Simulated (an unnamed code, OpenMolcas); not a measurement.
# C2H2F2 at 3 levels of theory: results, times and hardware

C2H2F2 (SMILES C=C(F)F) has 6 atoms, and is taken here as neutral and with spin multiplicity 3, which need not be its ground state.

Neighbour distances: C–F 1.31 Å, C–C 1.31 Å, C–H 1.08 Å. Single points, run with the unnamed code. Settings: unrestricted.
- HF (def2-TZVP, 136 functions): 12 s on 1 thread of an Arm Neoverse V1; energy −275.71804 hartree
- PBE0-D3(BJ) (6-31G*, 64 functions; also forces): 2.5 s on 1 thread of an Arm Neoverse V2; energy −276.60324 hartree, dipole 1.64 D

No ratio is drawn from the two times, since the runs differ in hardware and settings.

The geometry is the same as above. Single point, run with OpenMolcas 26.06. Settings: def2-SVP (66 functions); restricted open-shell; CCSD(T) (4 frozen orbitals). Result: energy −276.00147 hartree.

The CCSD(T)/def2-SVP run was launched with `pymolcas job.input > job.log`.

Each time is the wall time of a single run on a host shared with other jobs, which makes it rough. The unnamed code was a development build of December 2026, and later builds may differ in speed. Unless noted, its times include a search for a lower state from other starts. The results hold for the settings shown, and need not be converged.
